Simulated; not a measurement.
# Timings for Sn2Si3: PBE and r²SCAN

The system is a crystal of composition Sn2Si3. A run at the r²SCAN level (5 atoms, 12×12×12 k mesh) needed 1.8 min, on 1 thread of an Arm Neoverse N1.

Starting cell: 5 atoms, space group I4/mmm, edges of 8.326 Å, angles of 155.5°, 155.5° and 35°, 19.86 Å³ per atom. Relaxation of cell and atoms, computed with an electronic-structure code. Settings: plane waves to 420 eV with PAW; a 6×6×6 k mesh; no spin polarisation. PBE took 60 s on 1 thread of an Arm Neoverse N1. Result: relaxed volume 20.18 Å³/atom, no gap.

Another cell: 5 atoms, space group I4/mmm, edges of 9.103 Å, angles of 158.5°, 158.5° and 30.6°, 20.30 Å³ per atom. Single point with forces and stress, computed with an electronic-structure code. Settings: plane waves to 500 eV with PAW; a 12×12×12 k mesh; no spin polarisation. r²SCAN took 1.8 min on 1 thread of an Arm Neoverse N1. Result: no gap, pressure −1.4 GPa, largest force 0.145 eV/Å.

The r²SCAN run was launched with `dft run input.yaml --threads 1 --pin off --max-ram 2560MiB --backend cpu --events-out ev --progress --plain --runs-dir out`.

Times are wall-clock times, each measured once on a shared host, where other jobs can slow it. The times of the program are those of a development build of December 2026. The results hold for the settings shown, and need not be converged.
